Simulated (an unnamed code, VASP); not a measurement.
# The cost of calculations on In12Ga4As4P12

The system is an interface cell of composition In12Ga4As4P12. A run at the HSE06 level (32 atoms, 4×4×1 k mesh) finished in 36 s in the unnamed code, on one NVIDIA GB200 GPU and 8 threads of an Arm Neoverse V2.

Cell: 32 atoms, edges of 4.002, 4.002 and 47.965 Å, angles of 90°. Single point with forces, populations and analysis of states, run with the unnamed code. Settings: plane waves to 420 eV with PAW; a 4×4×1 k mesh; no spin polarisation. HSE06 took 36 s on one NVIDIA GB200 GPU and 8 threads of an Arm Neoverse V2. Result: gap 1.32 eV, largest force 0.029 eV/Å.

Another structure of this composition: 32 atoms, edges of 4.002, 4.002 and 47.569 Å, angles of 90°. Single point with forces and stress, run with VASP 6.6.1. Settings: plane waves to 400 eV with PAW (As, Ga_d, In_d, P); a 6×6×1 k mesh; no spin polarisation. PBEsol result: gap 0.58 eV, largest force 1.703 eV/Å.

The forces show that the atoms are well away from equilibrium.

The HSE06 run was launched with `dft run in.yaml --threads 8 --pin off --max-ram 118750MiB --runs-dir r --events-out ev --progress --plain --backend cuda --devices 0, --max-vram 170GiB`.

Each time is the wall time of a single run on a host shared with other jobs, which makes it rough. Other jobs may have used the GPU too. The times of the unnamed code are those of a development build of December 2026. Gaps lie between the cell's highest filled and lowest empty level on the k mesh. Results belong to these settings; their convergence is not shown here.
